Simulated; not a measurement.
The cost of calculations on C18H14S

C18H14S has 33 atoms, and is taken here with a charge of +1 and with spin multiplicity 2. A run at the PBE0-D4/def2-TZVP level (679 basis functions) needed 6.0 s, on one NVIDIA H100 GPU and 2 threads of an AMD EPYC 7R13 (Zen 3). Every run below took under a minute.

Neighbour distances: C–S 1.77 Å, C–C 1.39 to 1.48 Å, S–H 1.35 Å, C–H 1.09 Å. Single points, computed with an electronic-structure code. Settings: def2-TZVP (679 functions); unrestricted; no search from other starts; density fitting. Each run used one NVIDIA H100 GPU and 2 threads of an AMD EPYC 7R13 (Zen 3).

Method   Energy (hartree)  Wall time  Notes
PBE-D4   −1091.52600       4.1 s      started from an earlier run
HF       −1087.33476       4.0 s      started from an earlier run
PBE0-D4  −1091.60528       6.0 s

No ratio to PBE-D4 is drawn for PBE0-D4, since the runs differ in settings. ⟨S²⟩ of the unrestricted determinant reaches 1.90, against 0.75 for a pure spin state.

The starting geometry is the same as above. Geometry optimisation, run with an electronic-structure code. Settings: def2-SVP (340 functions); unrestricted; no search from other starts. r²SCAN-D4 took 27 s on one NVIDIA H100 GPU and 2 threads of an AMD EPYC 7R13 (Zen 3). Result: energy −1091.25820 hartree.

The PBE0-D4/def2-TZVP run was launched with:
    dft run in.yaml --threads 2 --pin off --events-out ev --progress --plain --max-ram 22528MiB --backend cuda --devices 0, --max-vram 18GiB

Each time is the wall time of a single run on a host shared with other jobs, which makes it rough. Other jobs may have used the GPU too. The times of the program are those of a development build of December 2026. Results belong to these settings; their convergence is not shown here.
